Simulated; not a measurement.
# How long does CCSD(T) take for C3H7FGeO?

C3H7FGeO (SMILES C=[C](OC)[GeH2][F]) has 13 atoms, and is taken here as neutral and with spin multiplicity 1. A run at the CCSD(T)/def2-SVP level (137 basis functions) finished in 23 s, on 4 threads of an Arm Neoverse V2. Every run below took under a minute.

Neighbour distances include: Ge–F 1.75 Å, Ge–C 1.94 Å, C–O 1.35 to 1.42 Å, C–C 1.35 Å. Single points, run with an electronic-structure code. Each one ran with 4 threads of an Arm Neoverse V2.

| Method | Basis | Energy (hartree) | Correlation energy (hartree) | Wall time | Notes |
| --- | --- | --- | --- | --- | --- |
| MP2 | def2-TZVPP (301 functions) | −2368.70545 | −1.23983 | 5.7 s | 14 frozen orbitals |
| CCSD(T) | def2-SVP (137 functions) | −2367.92852 | −1.07916 | 23 s | 14 frozen orbitals |

No ratio is drawn from the two times, since the runs differ in settings.

Another geometry was used too. Neighbour distances include: Ge–F 1.75 Å, Ge–C 1.96 Å, C–O 1.36 to 1.41 Å, C–C 1.33 Å. Single point, run with an electronic-structure code. Settings: def2-SVP (137 functions); no search from other starts. r²SCAN-D4 took 1.6 s on 4 threads of an Arm Neoverse V2. Result: energy −2369.94599 hartree.

The CCSD(T)/def2-SVP run was launched with `dft run input.yaml --threads 4 --pin off --max-ram 7830MiB --events-out events.jsonl --progress --plain --runs-dir runs`.

Each time is the wall time of a single run on a host shared with other jobs, which makes it rough. The program was a development build of December 2026, and later builds may differ in speed. Unless noted, its times include a search for a lower state from other starts. The results hold for the settings shown, and need not be converged.
